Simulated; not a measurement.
# KGaSiHO: results and run times by method

KGaSiHO has 5 atoms, and is taken here with a charge of −1 and with spin multiplicity 1. A run at the CCSD(T)/def2-SVPD level (120 basis functions) took 32 s, on 2 threads of an Arm Neoverse V1.

Neighbour distances include: K–Ga 3.61 Å, Ga–Si 2.65 Å, Ga–O 1.97 Å, K–Si 3.27 Å. Single points, computed with an electronic-structure code. Each run used 2 threads of an Arm Neoverse V1.
- PBE0 (def2-TZVPD, 182 functions; also forces): 10 s; energy −2889.57538 hartree, HOMO–LUMO gap 1.09 eV
- MP2 (def2-TZVPPD, 195 functions; 20 frozen orbitals): 17 s; energy −2887.60919 hartree, correlation energy −0.77276 hartree
- CCSD(T) (def2-SVPD, 120 functions; 20 frozen orbitals): 32 s; energy −2886.95304 hartree, correlation energy −0.63212 hartree

No ratio to PBE0/def2-TZVPD is drawn for MP2/def2-TZVPPD or CCSD(T)/def2-SVPD, since the runs differ in settings. The highest filled level lies above zero in at least one run, where the extra charge is then held only by the finite basis.

The CCSD(T)/def2-SVPD run was launched with `dft run input.yaml --threads 2 --pin off --max-ram 4350MiB --events-out events.jsonl --progress --plain --runs-dir runs`.

Times are wall-clock times, each measured once on a host shared with other jobs, which makes it rough. The times of the program are those of a development build of December 2026. Unless noted, its times include a search for a lower state from other starts. Results belong to these settings; their convergence is not shown here.
